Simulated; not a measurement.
# CH5MgNO: results and run times by method

CH5MgNO has 9 atoms, and is taken here as neutral and with spin multiplicity 1. A run at the CCSD(T)/def2-SVP level (85 basis functions) finished in 2.8 s, on 2 threads of an Intel Xeon 6975P-C (Granite Rapids). Every run below took under ten seconds.

Neighbour distances include: Mg–O 2.08 Å, Mg–N 1.95 Å, N–O 1.49 Å, C–O 1.40 Å. Single points, computed with an electronic-structure code. Hardware for each run: 2 threads of an Intel Xeon 6975P-C (Granite Rapids).

| Method | Basis | Energy (hartree) | Correlation energy (hartree) | Wall time | Notes |
| --- | --- | --- | --- | --- | --- |
| MP2 | def2-TZVPP (195 functions) | −370.52785 | −0.83460 | 2.6 s | 4 frozen orbitals |
| CCSD(T) | def2-SVP (85 functions) | −370.01430 | −0.59555 | 2.8 s | 4 frozen orbitals |

No cost ratio is given, since the runs differ in settings.

Another geometry was used too. Neighbour distances include: Mg–O 2.05 Å, Mg–N 1.87 Å, N–O 1.47 Å, C–O 1.41 Å. Single point, run with an electronic-structure code. Settings: def2-SVP (85 functions); no search from other starts. r²SCAN-D4 took 0.83 s on 2 threads of an Intel Xeon 6975P-C (Granite Rapids). Result: energy −370.76530 hartree, HOMO–LUMO gap 4.05 eV.

The CCSD(T)/def2-SVP run was launched with `dft run input.yaml --threads 2 --pin off --max-ram 5220MiB --events-out events.jsonl --progress --plain --runs-dir runs`.

Each time is the wall time of a single run on a host shared with other jobs, which makes it rough. The times of the program are those of a development build of December 2026. Unless noted, its times include a search for a lower state from other starts. The results hold for the settings shown, and need not be converged.
